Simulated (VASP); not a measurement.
What PBE and r²SCAN cost for BeB

The system is a crystal of composition BeB. A run at the r²SCAN level (4 atoms, 16×16×16 k mesh) took 13 min in VASP, with 1 MPI rank on an AMD EPYC (Zen 5).

Cell: 4 atoms, space group Cmcm, edges of 3.680, 3.680 and 2.922 Å, angles of 90°, 90° and 132°, 7.36 Å³ per atom. Single points with forces, stress and fields on a grid, run with VASP 6.6.1. Settings: a 16×16×16 k mesh; no spin polarisation. Each one ran with 1 MPI rank on an AMD EPYC (Zen 5).

Method  Basis                Gap (eV)  Pressure (GPa)  Largest force (eV/Å)  Wall time
PBE     PAW (B, Be), 600 eV  none      0.2             0.009                 2.6 min
r²SCAN  PAW (B, Be), 660 eV  none      0.2             0.009                 13 min

No cost ratio is given, since the runs differ in settings. The time of r²SCAN includes a first step with PBE, which took 2.7 min.

Each step of the r²SCAN run was launched with:
    mpirun -np 1 vasp_std > vasp.out

Each time is the wall time of a single run on a host shared with other jobs, which makes it rough. Results belong to these settings; their convergence is not shown here.
